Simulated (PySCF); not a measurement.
# C7H14O3S2 at 2 levels of theory: results, times and hardware

C7H14O3S2 (SMILES CCSCC(=O)CCS(C)(=O)=O) has 26 atoms, and is taken here as neutral and with spin multiplicity 1. A run at the B3LYP/def2-SVP level (246 basis functions) took 31 s in PySCF, on 1 thread of an Arm Neoverse V1.

Neighbour distances include: S–O 1.44 Å, C–S 1.81 to 1.84 Å, C–O 1.21 Å, C–C 1.51 to 1.52 Å. NMR calculation, run with PySCF 2.14.0 (with in-house routines). Settings: 6-31G* (204 functions); density fitting. mPW1PW91 took 51 s on 1 thread of an Arm Neoverse V1. Result: mean C shielding 135.2 ppm, mean H shielding 29.76 ppm, HOMO–LUMO gap 5.63 eV.

The geometry is the same as above. Single point, computed with PySCF 2.14.0 (with in-house routines). Settings: def2-SVP (246 functions); density fitting. B3LYP took 31 s on 1 thread of an Arm Neoverse V1. Result: energy −1296.56153 hartree, HOMO–LUMO gap 5.06 eV, dipole 3.21 D.

Times are wall-clock times, each measured once on a host shared with other jobs, which makes it rough. Results belong to these settings; their convergence is not shown here.
